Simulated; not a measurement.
# What PBE and MP2 cost for Mg8O8

Mg8O8 has 16 atoms, and is taken here as neutral and with spin multiplicity 1. A run at the MP2/def2-SVP level (256 basis functions) finished in 15 s, on 4 threads of an Arm Neoverse V2, building on an earlier run. Every run below took under a minute.

Neighbour distances: Mg–Mg 2.67 to 2.85 Å, Mg–O 1.85 to 2.11 Å. Single points, run with an electronic-structure code. Settings: no search from other starts. Hardware for each run: 4 threads of an Arm Neoverse V2.

| Method | Basis | Energy (hartree) | Correlation energy (hartree) | HOMO–LUMO gap (eV) | Dipole (D) | Wall time | Notes |
| --- | --- | --- | --- | --- | --- | --- | --- |
| PBE-D4 | def2-SVP (256 functions) | −2200.63583 | – | 0.46 | – | 10 s | started from an earlier run |
| r²SCAN-D4 | def2-TZVP (504 functions) | −2203.04757 | – | 1.05 | 0.14 | 45 s | started from an earlier run; also forces |
| HF | STO-3G (112 functions) | −2168.25007 | – | 9.26 | – | 1.2 s |  |
| PBE0-D4 | def2-SVP (256 functions) | −2200.74330 | – | 2.27 | – | 17 s | started from an earlier run |
| MP2 | def2-SVP (256 functions) | −2197.34411 | −1.84111 | – | – | 15 s | 16 frozen orbitals; started from an earlier run |

No ratio to PBE-D4/def2-SVP is drawn for r²SCAN-D4/def2-TZVP, PBE0-D4/def2-SVP or MP2/def2-SVP, because of different settings or a start from an earlier run.

The MP2/def2-SVP run was launched with `dft run in.yaml --threads 4 --pin off --events-out ev --progress --plain --max-ram 6963MiB`.

Times are wall-clock times, each measured once on a host shared with other jobs, which makes it rough. The program was a development build of December 2026, and later builds may differ in speed. The results hold for the settings shown, and need not be converged.
